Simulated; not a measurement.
# How long does PBE0 take for TiNH4SCl2F?

TiNH4SCl2F has 10 atoms, and is taken here as neutral and with spin multiplicity 1. A geometry optimisation at the PBE0/def2-SVP level (133 basis functions) needed 2.1 min, on 4 threads of an Intel Xeon at 2.7 GHz. Every run below took under five minutes.

Neighbour distances at the start include: Ti–Cl 2.18 to 2.19 Å, Ti–F 1.79 Å, Ti–N 1.82 Å, S–H 1.35 to 1.38 Å. No bond of normal length joins TiNH2Cl2F and H2S, which come within 2.12 Å. Geometry optimisation, computed with an electronic-structure code. Settings: def2-SVP (133 functions). PBE0 took 2.1 min on 4 threads of an Intel Xeon at 2.7 GHz. Result: energy −2323.85981 hartree, dipole 2.80 D.

Neighbour distances at the start include: Ti–Cl 2.18 to 2.20 Å, Ti–F 1.73 Å, Ti–N 1.99 Å, S–H 1.36 to 1.38 Å. No bond of normal length joins TiNH2Cl2F and H2S, which come within 2.26 Å. Geometry optimisation, run with an electronic-structure code. Settings: def2-SVP (133 functions). B3LYP-D4 took 2.0 min on 4 threads of an Arm Neoverse V2. Result: energy −2324.74625 hartree, dipole 3.15 D.

The PBE0 run was launched with `dft run input.yaml --threads 4 --pin off --max-ram 5120MiB --backend cpu --events-out ev --progress --plain --runs-dir out`.

Times are wall-clock times, each measured once on a shared host, where other jobs can slow it. The times of the program are those of a development build of December 2026. Unless noted, its times include a search for a lower state from other starts. The results hold for the settings shown, and need not be converged.
